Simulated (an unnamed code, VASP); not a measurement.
# Timings for Zn27S26Br: PBE and r²SCAN

The system is a supercell of composition Zn27S26Br with a charge of +1 per cell. A run at the r²SCAN level (54 atoms, 2×2×2 k mesh) finished in 16 min in VASP, on one NVIDIA H100 GPU and 4 MPI ranks on an AMD EPYC 7R13 (Zen 3).

Cell: 54 atoms, edges of 11.464 Å, angles of 60°, 19.73 Å³ per atom. Single point with forces, stress and field gradients, run with VASP 6.6.1. Settings: plane waves to 440 eV with PAW (Br, S, Zn); a 2×2×2 k mesh; no spin polarisation. r²SCAN took 16 min on one NVIDIA H100 GPU and 4 MPI ranks on an AMD EPYC 7R13 (Zen 3). Result: largest force 0.039 eV/Å.

The time of r²SCAN includes a first step with PBE, which took 7.9 min. A busy host probably lengthened the run of r²SCAN.

Another structure of this composition, at the start: 54 atoms, edges of 11.486 Å, angles of 60°, 19.84 Å³ per atom. Relaxation of the atoms, computed with the unnamed code. Further output: populations and field gradients. Settings: plane waves to 420 eV with PAW; a 3×3×3 k mesh; no spin polarisation; PBE. Result: gap 2.09 eV.

Each step of the r²SCAN run was launched with `mpirun -np 4 vasp_std > vasp.out`.

Each time is the wall time of a single run on a host shared with other jobs, which makes it rough. Other jobs may have used the GPU too. Gaps lie between the cell's highest filled and lowest empty level on the k mesh. Results belong to these settings; their convergence is not shown here.
